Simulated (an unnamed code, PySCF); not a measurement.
# The cost of calculations on C5H5NS

C5H5NS (SMILES C=Cc1cncs1) has 12 atoms, and is taken here as neutral and with spin multiplicity 1. A run at the CCSD(T)/def2-SVP level (127 basis functions) needed 29 s in the unnamed code, on 2 threads of an Arm Neoverse V2.

Neighbour distances: C–S 1.75 Å, C–N 1.30 to 1.37 Å, C–C 1.34 to 1.45 Å, C–H 1.09 to 1.10 Å. Single points, run with the unnamed code. Each run used 2 threads of an Arm Neoverse V2.

| Method | Basis | Energy (hartree) | Correlation energy (hartree) | Wall time | Notes |
| --- | --- | --- | --- | --- | --- |
| MP2 | def2-TZVPP (298 functions) | −645.45950 | −1.16565 | 14 s | 11 frozen orbitals |
| CCSD(T) | def2-SVP (127 functions) | −644.91253 | −1.03541 | 29 s | 11 frozen orbitals |

No cost ratio is given, since the runs differ in settings.

Another geometry was used too. Neighbour distances: C–S 1.73 to 1.74 Å, C–N 1.28 to 1.35 Å, C–C 1.33 to 1.44 Å, C–H 1.07 to 1.08 Å. TDDFT calculation with polarisability and fields on a grid, run with PySCF 2.14.0 (with in-house routines). Settings: def2-SVPD (187 functions); density fitting; PBE0 (6 singlets and 2 triplets). Result: lowest singlet excitation 4.67 eV, HOMO–LUMO gap 5.16 eV.

Another geometry was used too. Neighbour distances: C–S 1.74 Å, C–N 1.28 to 1.35 Å, C–C 1.33 to 1.44 Å, C–H 1.07 to 1.08 Å. Single point, computed with the unnamed code. Settings: def2-SVP (127 functions); no search from other starts. r²SCAN-D4 took 3.3 s on 2 threads of an Arm Neoverse V2. Result: energy −645.97760 hartree, HOMO–LUMO gap 3.72 eV.

The CCSD(T)/def2-SVP run was launched with `dft run input.yaml --threads 2 --pin off --max-ram 5220MiB --events-out events.jsonl --progress --plain --runs-dir runs`.

Each time is the wall time of a single run on a host shared with other jobs, which makes it rough. The times of the unnamed code are those of a development build of December 2026. Unless noted, its times include a search for a lower state from other starts. Results belong to these settings; their convergence is not shown here.
